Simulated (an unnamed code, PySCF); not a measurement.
# What PBE cost for C2H7Ga

C2H7Ga has 10 atoms, and is taken here with a charge of +1 and with spin multiplicity 2. A run at the MP2/def2-TZVPP level (208 basis functions) finished in PySCF, on 1 thread of an Arm Neoverse V2.

Neighbour distances: Ga–C 1.98 Å, C–C 1.53 Å, Ga–H 1.58 Å, C–H 1.10 Å. Single points, computed with the unnamed code. Settings: def2-TZVP (152 functions); unrestricted; no search from other starts; started from an earlier run. Hardware for each run: 4 threads of an Arm Neoverse V2.

| Method | Energy (hartree) | Wall time |
| --- | --- | --- |
| PBE-D4 | −2004.52398 | 2.0 s |
| r²SCAN-D4 | −2004.86846 | 4.0 s |
| PBE0-D4 | −2004.57579 | 2.6 s |

No ratio to PBE-D4 is drawn for r²SCAN-D4 or PBE0-D4, because of a start from an earlier run.

Another geometry was used too. Neighbour distances: Ga–C 1.98 Å, C–C 1.53 Å, Ga–H 1.58 Å, C–H 1.09 Å. Single points, computed with PySCF 2.14.0. Settings: unrestricted. Hardware for each run: 1 thread of an Arm Neoverse V2.

| Method | Basis | Energy (hartree) | Correlation energy (hartree) | Notes |
| --- | --- | --- | --- | --- |
| B3LYP | 6-31G* (74 functions) | −2004.67271 | – |  |
| MP2 | def2-TZVPP (208 functions) | −2003.29400 | −0.55445 | 11 frozen orbitals |

The MP2/def2-TZVPP run was launched with `OMP_NUM_THREADS=1 python calc.py`.

Each time is the wall time of a single run on a host shared with other jobs, which makes it rough. The unnamed code was a development build of December 2026, and later builds may differ in speed. The results hold for the settings shown, and need not be converged.
